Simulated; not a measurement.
# BSi2H5O2: results and run times by method

BSi2H5O2 (SMILES O=[SiH]BO[SiH3]) has 10 atoms, and is taken here as neutral and with spin multiplicity 1. A run at the r²SCAN-D4/def2-SVP level (103 basis functions) finished in 2.5 s, on 2 threads of an Intel Xeon Platinum 8259CL (Cascade Lake). Every run below took under ten seconds.

Neighbour distances include: Si–O 1.51 to 1.62 Å, B–Si 1.97 Å, B–O 1.32 Å, Si–H 1.46 to 1.48 Å. Single points, run with an electronic-structure code. Hardware for each run: 2 threads of an Intel Xeon Platinum 8259CL (Cascade Lake).

| Method | Basis | Energy (hartree) | HOMO–LUMO gap (eV) | Wall time | Notes |
| --- | --- | --- | --- | --- | --- |
| r²SCAN-D4 | def2-SVP (103 functions) | −756.85445 | 3.48 | 2.5 s | no search from other starts |
| HF | STO-3G (38 functions) | −746.15978 | – | 0.36 s |  |

No ratio is drawn from the two times, since the runs differ in settings.

The r²SCAN-D4/def2-SVP run was launched with `dft run input.yaml --threads 2 --pin off --max-ram 4350MiB --events-out events.jsonl --progress --plain --runs-dir runs`.

Each time is the wall time of a single run on a shared host, where other jobs can slow it. The program was a development build of December 2026, and later builds may differ in speed. Unless noted, its times include a search for a lower state from other starts. Results belong to these settings; their convergence is not shown here.
